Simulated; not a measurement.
# Timings for C2HF2: HF and r²SCAN

C2HF2 has 5 atoms, and is taken here with a charge of +1 and with spin multiplicity 1. A run at the r²SCAN-D4/def2-SVP level (61 basis functions) needed 1.2 s, on 2 threads of an Arm Neoverse N1. Every run below took under ten seconds.

Neighbour distances: C–F 1.28 to 1.52 Å, C–C 1.30 Å, F–H 0.98 Å. Single points, computed with an electronic-structure code. Each run used 2 threads of an Arm Neoverse N1.
- r²SCAN-D4 (def2-SVP, 61 functions; no search from other starts): 1.2 s; energy −275.50099 hartree
- HF (STO-3G, 21 functions): 0.67 s; energy −270.92853 hartree

No ratio is drawn from the two times, since the runs differ in settings.

The r²SCAN-D4/def2-SVP run was launched with `dft run input.yaml --threads 2 --pin off --max-ram 4350MiB --events-out events.jsonl --progress --plain --runs-dir runs`.

Times are wall-clock times, each measured once on a shared host, where other jobs can slow it. The times of the program are those of a development build of December 2026. Unless noted, its times include a search for a lower state from other starts. Results belong to these settings; their convergence is not shown here.
